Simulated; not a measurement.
# The cost of calculations on CH2GaOS

CH2GaOS (SMILES [Ga][O+]1CS1) has 6 atoms, and is taken here with a charge of +1 and with spin multiplicity 1. A run at the r²SCAN-D4/def2-SVP level (88 basis functions) needed 0.90 s, on 2 threads of an Intel Xeon Platinum 8488C (Sapphire Rapids). Every run below took under ten seconds.

Neighbour distances include: Ga–O 2.19 Å, S–O 1.74 Å, C–S 1.76 Å, C–O 1.41 Å. Single points, run with an electronic-structure code. Each one ran with 2 threads of an Intel Xeon Platinum 8488C (Sapphire Rapids).

| Method | Basis | Energy (hartree) | HOMO–LUMO gap (eV) | Wall time | Notes |
| --- | --- | --- | --- | --- | --- |
| r²SCAN-D4 | def2-SVP (88 functions) | −2436.71155 | 2.66 | 0.90 s | no search from other starts |
| HF | STO-3G (39 functions) | −2406.21038 | – | 0.54 s |  |

No cost ratio is given, since the runs differ in settings.

The r²SCAN-D4/def2-SVP run was launched with `dft run input.yaml --threads 2 --pin off --max-ram 4350MiB --events-out events.jsonl --progress --plain --runs-dir runs`.

Each time is the wall time of a single run on a shared host, where other jobs can slow it. The times of the program are those of a development build of December 2026. Unless noted, its times include a search for a lower state from other starts. The results hold for the settings shown, and need not be converged.
